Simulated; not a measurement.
# The cost of calculations on Sr32O33

The system is a supercell of composition Sr32O33 with a charge of +1 per cell. A run at the HSE06 level (65 atoms, 1×1×1 shifted k mesh) took 71 s, on one NVIDIA GB300 GPU and 8 threads of an Arm Neoverse V2. Every run below took under five minutes.

Cell: 65 atoms, edges of 10.245 Å, angles of 90°, 16.55 Å³ per atom. Single point with forces, populations and analysis of states, computed with an electronic-structure code. Settings: plane waves to 420 eV with PAW; a 1×1×1 shifted k mesh; spin-polarised; symmetry off. HSE06 took 71 s on one NVIDIA GB300 GPU and 8 threads of an Arm Neoverse V2. Result: gap 0.61 eV, largest force 2.371 eV/Å, net moment 1.00 μB.

The forces show that the atoms are well away from equilibrium.

Starting cell: 65 atoms, edges of 10.245 Å, angles of 90°, 16.55 Å³ per atom. Its atoms' positions may differ from those above. Relaxation of the atoms, run with an electronic-structure code. Further output: populations. Settings: plane waves to 420 eV with PAW; a 1×1×1 shifted k mesh; spin-polarised; symmetry off. PBEsol took 17 s on one NVIDIA GB300 GPU and 8 threads of an Arm Neoverse V2. Result: gap 0.04 eV, net moment 0.94 μB.

The HSE06 run was launched with `dft run in.yaml --threads 8 --pin off --max-ram 118750MiB --runs-dir r --events-out ev --progress --plain --backend cuda --devices 0,`.

Times are wall-clock times, each measured once on a host shared with other jobs, which makes it rough. Other jobs may have used the GPU too. The program was a development build of December 2026, and later builds may differ in speed. With spin, its times can include a search for a lower state. Gaps lie between the cell's highest filled and lowest empty level on the k mesh. Results belong to these settings; their convergence is not shown here.
